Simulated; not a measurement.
# How long does CCSD(T) take for CH7BO4?

CH7BO4 has 13 atoms, and is taken here as neutral and with spin multiplicity 1. A run at the CCSD(T)/def2-TZVPP level (284 basis functions) finished in 6.8 min, on 4 threads of an Arm Neoverse V2. Every run below took under ten minutes.

Neighbour distances: C–O 1.42 Å, B–O 1.36 to 1.38 Å, O–H 0.96 Å, C–H 1.09 Å. No bond of normal length joins CH4O and BH3O3, which come within 2.01 Å. Single points, run with an electronic-structure code. Each one ran with 4 threads of an Arm Neoverse V2.

| Method | Basis | Energy (hartree) | Correlation energy (hartree) | HOMO–LUMO gap (eV) | Dipole (D) | Wall time | Notes |
| --- | --- | --- | --- | --- | --- | --- | --- |
| BLYP-D4 | def2-TZVPP (284 functions) | −368.31927 | – | 5.99 | – | 2.4 s |  |
| revPBE-D4 | def2-TZVPP (284 functions) | −368.28650 | – | 6.15 | – | 2.2 s |  |
| B97M-V | def2-TZVPP (284 functions) | −368.30652 | – | 6.91 | – | 9.5 s |  |
| r²SCAN-D4 | def2-TZVPP (284 functions) | −368.20205 | – | 7.25 | 5.45 | 4.7 s | also forces |
| HSE06-D4 | def2-TZVPP (284 functions) | −367.97115 | – | 8.00 | – | 3.1 s |  |
| PBE0-D4 | def2-TZVPP (284 functions) | −367.98915 | – | 8.78 | – | 3.1 s |  |
| r²SCAN0-D4 | def2-TZVPP (284 functions) | −368.15345 | – | 9.54 | – | 4.8 s |  |
| B2PLYP | def2-TZVPP (284 functions) | −368.13706 | – | – | – | 6.0 s | 6 frozen orbitals |
| MP2 | def2-QZVPP (552 functions) | −367.77445 | −1.34518 | – | – | 30 s | 6 frozen orbitals |
| RPA@PBE | def2-TZVPP (284 functions) | −368.28659 | −1.94013 | – | – | 6.5 s | 6 frozen orbitals |
| CCSD(T) | def2-TZVPP (284 functions) | −367.73080 | −1.31916 | – | – | 6.8 min | 6 frozen orbitals |

With matching settings and hardware, B2PLYP/def2-TZVPP took about 2.5 times as long as BLYP-D4/def2-TZVPP, RPA@PBE/def2-TZVPP about 2.7 times and CCSD(T)/def2-TZVPP about 170 times. No ratio to BLYP-D4/def2-TZVPP is drawn for r²SCAN-D4/def2-TZVPP or MP2/def2-QZVPP, since the runs differ in settings.

The CCSD(T)/def2-TZVPP run was launched with `dft run in.yaml --threads 4 --pin off --events-out ev --progress --plain --max-ram 11315MiB`.

Times are wall-clock times, each measured once on a shared host, where other jobs can slow it. The times of the program are those of a development build of December 2026. Unless noted, its times include a search for a lower state from other starts. Results belong to these settings; their convergence is not shown here.
